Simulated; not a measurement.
# How long does CCSD(T) take for GaBSiH2?

GaBSiH2 has 5 atoms, and is taken here as neutral and with spin multiplicity 1. A run at the CCSD(T)/def2-TZVPP level (149 basis functions) took 8.5 s, on 2 threads of an Arm Neoverse V2. Every run below took under ten seconds.

Neighbour distances include: Ga–Si 2.26 Å, Ga–B 2.21 Å, B–Si 1.83 Å, Ga–H 1.56 Å. Single points, computed with an electronic-structure code. Settings: def2-TZVPP (149 functions). Each one ran with 2 threads of an Arm Neoverse V2.

| Method | Energy (hartree) | Correlation energy (hartree) | HOMO–LUMO gap (eV) | Wall time | Notes |
| --- | --- | --- | --- | --- | --- |
| PBE-D4 | −2239.85934 | – | – | 1.2 s |  |
| r²SCAN-D4 | −2240.27860 | – | – | 3.1 s |  |
| B3LYP-D4 | −2240.41277 | – | – | 2.0 s |  |
| PBE0-D4 | −2239.92336 | – | 3.24 | 1.8 s |  |
| ωB97M-V | −2240.18914 | – | – | 6.5 s |  |
| CCSD(T) | −2238.42497 | −0.48120 | – | 8.5 s | 15 frozen orbitals |

On like hardware and at like settings, r²SCAN-D4 took about 2.6 times as long as PBE-D4, ωB97M-V about 5.4 times and CCSD(T) about 7.1 times.

The CCSD(T) run was launched with `dft run in.yaml --threads 2 --pin off --events-out ev --progress --plain --max-ram 4352MiB`.

Times are wall-clock times, each measured once on a shared host, where other jobs can slow it. The program was a development build of December 2026, and later builds may differ in speed. Unless noted, its times include a search for a lower state from other starts. Results belong to these settings; their convergence is not shown here.
